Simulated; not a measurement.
# Timings for YbAuBi: PBE, r²SCAN and more

The system is a crystal of composition YbAuBi. A relaxation of cell and atoms at the r²SCAN level (6 atoms, 9×9×4 k mesh) took 96 s, on 8 threads of an Arm Neoverse V2. Every run below took under five minutes.

Starting cell: 6 atoms, space group P6_3mc, edges of 4.860, 4.860 and 7.821 Å, angles of 90°, 90° and 120°, 26.66 Å³ per atom. Relaxations of cell and atoms, run with an electronic-structure code. Further output: fields on a grid. Settings: a 9×9×4 k mesh; no spin polarisation. Hardware for each run: 8 threads of an Arm Neoverse V2.
- PBE (plane waves to 420 eV with PAW): 33 s; relaxed volume 26.72 Å³/atom, no gap
- PBEsol (plane waves to 420 eV with PAW): 48 s; relaxed volume 25.03 Å³/atom, no gap
- r²SCAN (plane waves to 500 eV with PAW): 96 s; relaxed volume 25.94 Å³/atom, no gap

No ratio to PBE is drawn for r²SCAN, since the runs differ in settings.

The r²SCAN run was launched with `dft run input.yaml --threads 8 --pin off --max-ram 14336MiB --backend cpu --events-out ev --progress --plain --runs-dir out`.

Times are wall-clock times, each measured once on a host shared with other jobs, which makes it rough. The program was a development build of December 2026, and later builds may differ in speed. The results hold for the settings shown, and need not be converged.
